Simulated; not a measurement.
What HF and r²SCAN cost for CH5GaSi2

CH5GaSi2 has 9 atoms, and is taken here as neutral and with spin multiplicity 1. A run at the r²SCAN-D4/def2-SVP level (107 basis functions) finished in 1.4 s, on 2 threads of an Intel Xeon Platinum 8488C (Sapphire Rapids). Every run below took under ten seconds.

Neighbour distances: Ga–Si 2.64 to 2.65 Å, Si–C 1.90 to 1.95 Å, Si–H 1.50 to 1.56 Å, C–H 1.09 Å. No bond of normal length joins CH4GaSi2 and H, which come within 2.13 Å. Single points, computed with an electronic-structure code. Each run used 2 threads of an Intel Xeon Platinum 8488C (Sapphire Rapids).

Method     Basis                     Energy (hartree)  HOMO–LUMO gap (eV)  Wall time  Notes
r²SCAN-D4  def2-SVP (107 functions)  −2544.27581       1.18                1.4 s      no search from other starts
HF         STO-3G (46 functions)     −2512.13978       –                   0.84 s

No ratio is drawn from the two times, since the runs differ in settings.

The r²SCAN-D4/def2-SVP run was launched with:
    dft run input.yaml --threads 2 --pin off --max-ram 4350MiB --events-out events.jsonl --progress --plain --runs-dir runs

Each time is the wall time of a single run on a host shared with other jobs, which makes it rough. The times of the program are those of a development build of December 2026. Unless noted, its times include a search for a lower state from other starts. Results belong to these settings; their convergence is not shown here.
